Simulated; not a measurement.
C2H12N2Si2: results and run times by method

C2H12N2Si2 (SMILES C[SiH2]N(C)[SiH2]N) has 18 atoms, and is taken here as neutral and with spin multiplicity 1. A run at the CCSD(T)/def2-SVP level (152 basis functions) needed 23 s, on 4 threads of an Arm Neoverse V2. Every run below took under a minute.

Neighbour distances include: Si–N 1.73 to 1.75 Å, Si–C 1.87 Å, C–N 1.46 Å, Si–H 1.49 to 1.50 Å. Single points, computed with an electronic-structure code. Each run used 4 threads of an Arm Neoverse V2.

Method   Basis                       Energy (hartree)  Correlation energy (hartree)  Wall time  Notes
MP2      def2-TZVPP (376 functions)  −770.70967        −1.03621                      8.1 s      14 frozen orbitals
CCSD(T)  def2-SVP (152 functions)    −770.17877        −0.93774                      23 s       14 frozen orbitals

No ratio is drawn from the two times, since the runs differ in settings.

Another geometry was used too. Neighbour distances include: Si–N 1.73 to 1.74 Å, Si–C 1.90 Å, C–N 1.45 Å, Si–H 1.46 to 1.48 Å. Single point, computed with an electronic-structure code. Settings: def2-SVP (152 functions); no search from other starts. r²SCAN-D4 took 1.9 s on 4 threads of an Arm Neoverse V2. Result: energy −771.49726 hartree.

The CCSD(T)/def2-SVP run was launched with:
    dft run input.yaml --threads 4 --pin off --max-ram 7830MiB --events-out events.jsonl --progress --plain --runs-dir runs

Times are wall-clock times, each measured once on a host shared with other jobs, which makes it rough. The program was a development build of December 2026, and later builds may differ in speed. Unless noted, its times include a search for a lower state from other starts. The results hold for the settings shown, and need not be converged.
